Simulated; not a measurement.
# Timings for CHF2Si: r²SCAN, CCSD(T) and more

CHF2Si (SMILES FC=[Si-]F) has 5 atoms, and is taken here with a charge of −1 and with spin multiplicity 1. A run at the CCSD(T)/def2-SVPD level (98 basis functions) finished in 10 s, on 1 thread of an Arm Neoverse V1.

Neighbour distances: Si–F 1.74 Å, Si–C 1.77 Å, C–F 1.41 Å, C–H 1.10 Å. Single points, computed with an electronic-structure code. Each run used 1 thread of an Arm Neoverse V1.

| Method | Basis | Energy (hartree) | Correlation energy (hartree) | HOMO–LUMO gap (eV) | Wall time | Notes |
| --- | --- | --- | --- | --- | --- | --- |
| PBE0 | def2-TZVPD (169 functions) | −527.67004 | – | 4.66 | 5.4 s | also forces |
| MP2 | def2-TZVPPD (182 functions) | −527.15967 | −0.78961 | – | 4.8 s | 8 frozen orbitals |
| CCSD(T) | def2-SVPD (98 functions) | −526.66368 | −0.67820 | – | 10 s | 8 frozen orbitals |

No ratio to PBE0/def2-TZVPD is drawn for MP2/def2-TZVPPD or CCSD(T)/def2-SVPD, since the runs differ in settings.

Another geometry was used too. Neighbour distances: Si–F 1.79 Å, Si–C 1.77 Å, C–F 1.44 Å, C–H 1.09 Å. Single point, run with an electronic-structure code. Settings: def2-SVPD (98 functions); no search from other starts. r²SCAN-D4 took 2.2 s on 1 thread of an Arm Neoverse V1. Result: energy −527.51734 hartree.

The CCSD(T)/def2-SVPD run was launched with `dft run input.yaml --threads 1 --pin off --max-ram 2610MiB --events-out events.jsonl --progress --plain --runs-dir runs`.

Each time is the wall time of a single run on a host shared with other jobs, which makes it rough. The program was a development build of December 2026, and later builds may differ in speed. Unless noted, its times include a search for a lower state from other starts. The results hold for the settings shown, and need not be converged.
